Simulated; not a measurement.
# What PBE and CCSD(T) cost for C2H6ClInO

C2H6ClInO (SMILES C[O][In]([CH3])[Cl]) has 11 atoms, and is taken here as neutral and with spin multiplicity 1. A run at the CCSD(T)/def2-TZVPP level (269 basis functions) took 5.1 min, on 4 threads of an Arm Neoverse V2.

Neighbour distances include: In–Cl 2.34 Å, In–O 1.97 Å, In–C 2.12 Å, C–O 1.40 Å. Single points, run with an electronic-structure code. Settings: core potential. Each run used 4 threads of an Arm Neoverse V2.

| Method | Basis | Energy (hartree) | Correlation energy (hartree) | HOMO–LUMO gap (eV) | Dipole (D) | Wall time | Notes |
| --- | --- | --- | --- | --- | --- | --- | --- |
| PBE-D4 | def2-TZVPP (269 functions) | −805.14522 | – | 3.98 | 2.51 | 2.6 s | also forces |
| r²SCAN-D4 | def2-TZVPP (269 functions) | −805.47428 | – | 4.52 | 2.61 | 5.0 s | also forces |
| B3LYP-D4 | def2-TZVPP (269 functions) | −805.61923 | – | 5.78 | 2.56 | 5.0 s | also forces |
| PBE0-D4 | def2-TZVPP (269 functions) | −805.19230 | – | 6.33 | – | 3.3 s |  |
| ωB97X-V | def2-TZVPP (269 functions) | −805.38113 | – | 10.74 | – | 9.0 s |  |
| B2PLYP | def2-TZVPP (269 functions) | −805.04998 | – | – | – | 6.5 s | 12 frozen orbitals |
| MP2 | def2-QZVPP (503 functions) | −804.27661 | −1.31823 | – | – | 23 s | 12 frozen orbitals |
| CCSD(T) | def2-TZVPP (269 functions) | −804.07973 | −1.14334 | – | – | 5.1 min | 12 frozen orbitals |

With matching settings and hardware, r²SCAN-D4/def2-TZVPP took about 1.9 times as long as PBE-D4/def2-TZVPP, and B3LYP-D4/def2-TZVPP about 1.9 times. No ratio to PBE-D4/def2-TZVPP is drawn for the other higher levels, since the runs differ in settings.

The CCSD(T)/def2-TZVPP run was launched with `dft run in.yaml --threads 4 --pin off --events-out ev --progress --plain --max-ram 10444MiB`.

Each time is the wall time of a single run on a shared host, where other jobs can slow it. The times of the program are those of a development build of December 2026. Unless noted, its times include a search for a lower state from other starts. The results hold for the settings shown, and need not be converged.
